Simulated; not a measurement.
# Timings for Si3H6ClF: HF and r²SCAN

Si3H6ClF (SMILES F[SiH3].[SiH2]=[SiH]Cl) has 11 atoms, and is taken here as neutral and with spin multiplicity 1. A run at the r²SCAN-D4/def2-SVP level (116 basis functions) needed 1.2 s, on 2 threads of an Intel Xeon 6975P-C (Granite Rapids).

Neighbour distances: Si–Cl 2.07 Å, Si–Si 2.22 Å, Si–F 1.61 Å, Si–H 1.45 to 1.47 Å. No bond of normal length joins Si2H3Cl and SiH3F, which come within 3.15 Å. Single points, run with an electronic-structure code. Hardware for each run: 2 threads of an Intel Xeon 6975P-C (Granite Rapids).

| Method | Basis | Energy (hartree) | HOMO–LUMO gap (eV) | Wall time | Notes |
| --- | --- | --- | --- | --- | --- |
| r²SCAN-D4 | def2-SVP (116 functions) | −1431.48858 | 2.34 | 1.2 s | no search from other starts |
| HF | STO-3G (47 functions) | −1412.87097 | – | 0.16 s |  |

No ratio is drawn from the two times, since the runs differ in settings.

The r²SCAN-D4/def2-SVP run was launched with `dft run input.yaml --threads 2 --pin off --max-ram 4350MiB --events-out events.jsonl --progress --plain --runs-dir runs`.

Times are wall-clock times, each measured once on a host shared with other jobs, which makes it rough. The times of the program are those of a development build of December 2026. Unless noted, its times include a search for a lower state from other starts. Results belong to these settings; their convergence is not shown here.
